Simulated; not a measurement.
# What PBE and CCSDT(Q) cost for GeNH2

GeNH2 has 4 atoms, and is taken here as neutral and with spin multiplicity 6, which need not be its ground state. A run at the CCSDT(Q)/cc-pVTZ level (101 basis functions) needed 17 s, on one NVIDIA H100 GPU and 2 threads of an AMD EPYC 7R13 (Zen 3). Every run below took under a minute.

Neighbour distances: Ge–N 1.94 Å, Ge–H 1.55 Å. Single points, computed with an electronic-structure code. Settings: cc-pVTZ (101 functions); unrestricted.

| Method | Energy (hartree) | Correlation energy (hartree) | Wall time | Hardware | Notes |
| --- | --- | --- | --- | --- | --- |
| PBE | −2132.22870 | – | 2.1 s | 1 × NVIDIA H100 + 2 threads, AMD EPYC 7R13 (Zen 3) |  |
| B97M-V | −2132.21581 | – | 2.3 s | 1 × NVIDIA H100 + 2 threads, AMD EPYC 7R13 (Zen 3) |  |
| r²SCAN | −2132.58298 | – | 1.7 s | 1 × NVIDIA H100 + 2 threads, AMD EPYC 7R13 (Zen 3) |  |
| HF | −2130.74113 | – | 1.3 s | 1 thread, AMD EPYC 7R13 (Zen 3) |  |
| B3LYP | −2132.65965 | – | 2.1 s | 1 × NVIDIA H100 + 2 threads, AMD EPYC 7R13 (Zen 3) |  |
| PBE0 | −2132.29018 | – | 2.2 s | 1 × NVIDIA H100 + 2 threads, AMD EPYC 7R13 (Zen 3) |  |
| ωB97M-V | −2132.47158 | – | 2.4 s | 1 × NVIDIA H100 + 2 threads, AMD EPYC 7R13 (Zen 3) |  |
| B2PLYP | −2132.15464 | – | 2.3 s | 1 × NVIDIA H100 + 2 threads, AMD EPYC 7R13 (Zen 3) | 15 frozen orbitals |
| RPA@PBE | −2131.12537 | −0.43305 | 4.4 s | 1 × NVIDIA H100 + 2 threads, AMD EPYC 7R13 (Zen 3) | 15 frozen orbitals |
| CCSD(T) | −2130.98309 | −0.24193 | 6.5 s | 1 × NVIDIA H100 + 2 threads, AMD EPYC 7R13 (Zen 3) | 15 frozen orbitals |
| CCSDT(Q) | −2130.98478 | −0.24362 | 17 s | 1 × NVIDIA H100 + 2 threads, AMD EPYC 7R13 (Zen 3) | 15 frozen orbitals |

No ratio to PBE is drawn for the higher levels, because of searches for a lower state. CCSDT(Q) lies 1.69 millihartree below CCSD(T).

The CCSDT(Q) run was launched with `dft run in.yaml --threads 2 --pin off --events-out ev --progress --plain --max-ram 23808MiB --backend cuda --devices 0, --max-vram 18GiB`.

Each time is the wall time of a single run on a host shared with other jobs, which makes it rough. Other jobs may have used the GPU too. The program was a development build of December 2026, and later builds may differ in speed. Unless noted, its times include a search for a lower state from other starts. Results belong to these settings; their convergence is not shown here.
